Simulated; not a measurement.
# What PBE and HSE06 cost for Al3BiN2

The system is a crystal of composition Al3BiN2. A run at the HSE06 level (6 atoms, 4×4×4 k mesh) finished in 45 s, on 4 threads of an Arm Neoverse N1. Every run below took under five minutes.

Cell: 6 atoms, space group Imm2, edges of 6.315 Å, angles of 151.1°, 56.9° and 132.1°, 14.95 Å³ per atom. Single points with forces and stress, computed with an electronic-structure code. Settings: no spin polarisation.
- PBE (plane waves to 420 eV with PAW; 10×10×10 mesh; also bands on a path): 16 s on 2 threads of an AMD EPYC 7R13 (Zen 3); no gap, pressure 2.9 GPa, largest force 0.164 eV/Å
- r²SCAN (plane waves to 500 eV with PAW; 10×10×10 mesh; also bands on a path): 30 s on 2 threads of an AMD EPYC 7R13 (Zen 3); no gap, pressure 0.0 GPa, largest force 0.092 eV/Å
- HSE06 (plane waves to 420 eV with PAW; 4×4×4 mesh): 45 s on 4 threads of an Arm Neoverse N1; no gap, pressure −1.2 GPa, largest force 0.264 eV/Å

No ratio to PBE is drawn for r²SCAN or HSE06, since the runs differ in hardware or settings.

Starting cell: 6 atoms, space group Imm2, edges of 6.361 Å, angles of 151.1°, 57° and 132°, 15.30 Å³ per atom. Relaxation of cell and atoms, run with an electronic-structure code. Settings: plane waves to 500 eV with PAW; an 8×8×8 k mesh; no spin polarisation. r²SCAN took 67 s on 2 threads of an AMD EPYC 7R13 (Zen 3). Result: relaxed volume 14.95 Å³/atom, no gap.

The HSE06 run was launched with `dft run input.yaml --threads 4 --pin off --max-ram 4608MiB --backend cpu --events-out ev --progress --plain --runs-dir out`.

Times are wall-clock times, each measured once on a shared host, where other jobs can slow it. The times of the program are those of a development build of December 2026. The 4×4×4 mesh is coarse, and a denser one would cost more. Results belong to these settings; their convergence is not shown here.
